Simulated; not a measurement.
The cost of calculations on Sr3

Sr3 has 3 atoms, and is taken here with a charge of −1 and with spin multiplicity 4, which need not be its ground state. A run at the RPA@PBE/def2-TZVPD level (99 basis functions) finished in 3.9 s, on 4 threads of an Arm Neoverse V2, building on an earlier run. Every run below took under a minute.

Neighbour distances: Sr–Sr 3.86 to 4.20 Å. Single points, computed with an electronic-structure code. Settings: unrestricted; no search from other starts. Each one ran with 4 threads of an Arm Neoverse V2.

Method   Basis                      Energy (hartree)  Correlation energy (hartree)  Wall time  Notes
BLYP     def2-TZVPD (99 functions)  −91.96857         –                             4.4 s      core potential; started from an earlier run
PBE      def2-TZVPD (99 functions)  −92.08649         –                             5.0 s      core potential; started from an earlier run
r²SCAN   def2-TZVPD (99 functions)  −92.11355         –                             12 s       core potential; started from an earlier run
HF       STO-3G (66 functions)      −9296.96426       –                             0.65 s
r²SCAN0  def2-TZVPD (99 functions)  −92.05845         –                             12 s       core potential; started from an earlier run
r²SCANh  def2-TZVPD (99 functions)  −92.09131         –                             12 s       core potential; started from an earlier run
ωB97M-V  def2-TZVPD (99 functions)  −91.86732         –                             28 s       core potential; started from an earlier run
MP2      def2-TZVPD (99 functions)  −91.51549         −0.46759                      0.80 s     no frozen orbitals; core potential; started from an earlier run
RPA@PBE  def2-TZVPD (99 functions)  −91.81235         −0.81293                      3.9 s      no frozen orbitals; core potential; started from an earlier run

No ratio to PBE/def2-TZVPD is drawn for the higher levels, because of a start from an earlier run. The highest filled level lies above zero in at least one run, where the extra charge is then held only by the finite basis. ⟨S²⟩ of the unrestricted determinant reaches 4.85, against 3.75 for a pure spin state.

The RPA@PBE/def2-TZVPD run was launched with:
    dft run in.yaml --threads 4 --pin off --events-out ev --progress --plain --max-ram 3916MiB

Each time is the wall time of a single run on a host shared with other jobs, which makes it rough. The program was a development build of December 2026, and later builds may differ in speed. Results belong to these settings; their convergence is not shown here.
